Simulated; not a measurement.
# Timings for K3OI: PBE, HSE06 and more

The system is a crystal of composition K3OI. A run at the HSE06 level (5 atoms, 2×2×2 k mesh) took 19 s, on one NVIDIA H100 GPU and 2 threads of an AMD EPYC 7R13 (Zen 3). Every run below took under a minute.

Cell: 5 atoms, space group Pm-3m, edges of 5.294 Å, angles of 90°, 29.68 Å³ per atom. Single points, computed with an electronic-structure code. Settings: no spin polarisation.
- PBE (plane waves to 420 eV with PAW; 4×4×4 mesh; also forces and stress): 3.0 s on 1 thread of an Arm Neoverse V1; gap 1.13 eV, pressure 0.9 GPa
- r²SCAN (plane waves to 500 eV with PAW; 4×4×4 mesh; also bands on a path, fields on a grid and Wannier functions): 9.9 s on 2 threads of an AMD EPYC 7R13 (Zen 3); gap 1.59 eV
- HSE06 (plane waves to 420 eV with PAW; 2×2×2 mesh; also forces, stress, bands on a path and fields on a grid): 19 s on one NVIDIA H100 GPU and 2 threads of an AMD EPYC 7R13 (Zen 3); gap 2.30 eV, pressure 0.6 GPa

No ratio to PBE is drawn for r²SCAN or HSE06, since the runs differ in hardware and settings.

The r²SCAN run was launched with `dft run input.yaml --threads 2 --pin off --max-ram 29491MiB --backend cpu --events-out ev --progress --plain --runs-dir out`.

Each time is the wall time of a single run on a shared host, where other jobs can slow it. Other jobs may have used the GPU too. The times of the program are those of a development build of December 2026. Gaps are read on the k mesh, which can miss the band edges. Results belong to these settings; their convergence is not shown here.
